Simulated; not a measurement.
# What PBE and r²SCAN cost for CdSiP2

The system is a periodic cell of composition CdSiP2. A run at the r²SCAN level (64 atoms, 1×1×1 shifted k mesh) needed 9.7 s, on one NVIDIA H100 GPU and 2 threads of an AMD EPYC 7R13 (Zen 3). Every run below took under ten seconds.

Cell: 64 atoms, space group P1, edges of 10.996, 10.996 and 10.501 Å, angles of 90°, 19.84 Å³ per atom. Single points with forces, populations and analysis of states, computed with an electronic-structure code. Settings: a 1×1×1 shifted k mesh; no spin polarisation; symmetry off. Each run used one NVIDIA H100 GPU and 2 threads of an AMD EPYC 7R13 (Zen 3).

| Method | Basis | Gap (eV) | Largest force (eV/Å) | Wall time |
| --- | --- | --- | --- | --- |
| PBE | PAW, 420 eV | 1.80 | 4.372 | 5.0 s |
| r²SCAN | PAW, 500 eV | 2.05 | 4.439 | 9.7 s |

No cost ratio is given, since the runs differ in settings. The forces show that the atoms are well away from equilibrium.

The r²SCAN run was launched with `dft run in.yaml --threads 2 --pin off --max-ram 20900MiB --runs-dir r --events-out ev --progress --plain --backend cuda --devices 0, --max-vram 18GiB`.

Each time is the wall time of a single run on a host shared with other jobs, which makes it rough. Other jobs may have used the GPU too. The program was a development build of December 2026, and later builds may differ in speed. Gaps are read on the k mesh, which can miss the band edges. Results belong to these settings; their convergence is not shown here.
